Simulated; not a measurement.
# What r²SCAN and PBE0 cost for BNHOClF

BNHOClF (SMILES F[B-]1(Cl)NO1) has 6 atoms, and is taken here with a charge of −1 and with spin multiplicity 3, which need not be its ground state. A run at the PBE0/def2-TZVPD level (209 basis functions) took 15 s, on 2 threads of an Arm Neoverse V1.

Neighbour distances include: B–Cl 1.95 Å, N–O 1.55 Å, B–F 1.39 Å, B–O 1.40 Å. Single point, run with an electronic-structure code. Settings: def2-TZVPD (209 functions); unrestricted. PBE0 took 15 s on 2 threads of an Arm Neoverse V1. Result: energy −715.15994 hartree.

Another geometry was used too. Neighbour distances include: B–Cl 1.87 Å, N–O 1.47 Å, B–F 1.38 Å, B–O 1.40 Å. Single point, run with an electronic-structure code. Settings: def2-SVPD (121 functions); unrestricted; no search from other starts. r²SCAN-D4 took 4.5 s on 2 threads of an Arm Neoverse V1. Result: energy −714.97456 hartree.

The PBE0/def2-TZVPD run was launched with `dft run input.yaml --threads 2 --pin off --max-ram 4350MiB --events-out events.jsonl --progress --plain --runs-dir runs`.

Times are wall-clock times, each measured once on a shared host, where other jobs can slow it. The program was a development build of December 2026, and later builds may differ in speed. Unless noted, its times include a search for a lower state from other starts. The results hold for the settings shown, and need not be converged.
